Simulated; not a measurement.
# Timings for LiSiH3SO: PBE, CCSD(T) and more

LiSiH3SO (SMILES [Li][O]S[SiH3]) has 7 atoms, and is taken here as neutral and with spin multiplicity 1. A run at the CCSD(T)/def2-TZVPP level (176 basis functions) needed 10 s, on 2 threads of an AMD EPYC 9R45 (Zen 5). Every run below took under a minute.

Neighbour distances: Si–S 2.12 Å, S–O 1.61 Å, Li–O 1.60 Å, Si–H 1.49 Å. Single points, computed with an electronic-structure code. Settings: def2-TZVPP (176 functions). Each one ran with 2 threads of an AMD EPYC 9R45 (Zen 5).
- PBE-D4: 0.70 s; energy −771.89993 hartree
- r²SCAN-D4: 1.2 s; energy −772.22426 hartree
- B3LYP-D4: 0.95 s; energy −772.37902 hartree
- PBE0-D4: 0.95 s; energy −771.96042 hartree, HOMO–LUMO gap 3.60 eV
- ωB97M-V: 2.8 s; energy −772.24288 hartree
- CCSD(T) (11 frozen orbitals): 10 s; energy −771.25025 hartree, correlation energy −0.64406 hartree

At the same numerical settings on the same kind of machine, ωB97M-V took about 2.2 times as long as r²SCAN-D4, and CCSD(T) about 8.0 times. No ratio to r²SCAN-D4 is drawn for B3LYP-D4 or PBE0-D4, because of a very short run.

The CCSD(T) run was launched with `dft run in.yaml --threads 2 --pin off --events-out ev --progress --plain --max-ram 4352MiB`.

Each time is the wall time of a single run on a host shared with other jobs, which makes it rough. The program was a development build of December 2026, and later builds may differ in speed. Unless noted, its times include a search for a lower state from other starts. The results hold for the settings shown, and need not be converged.
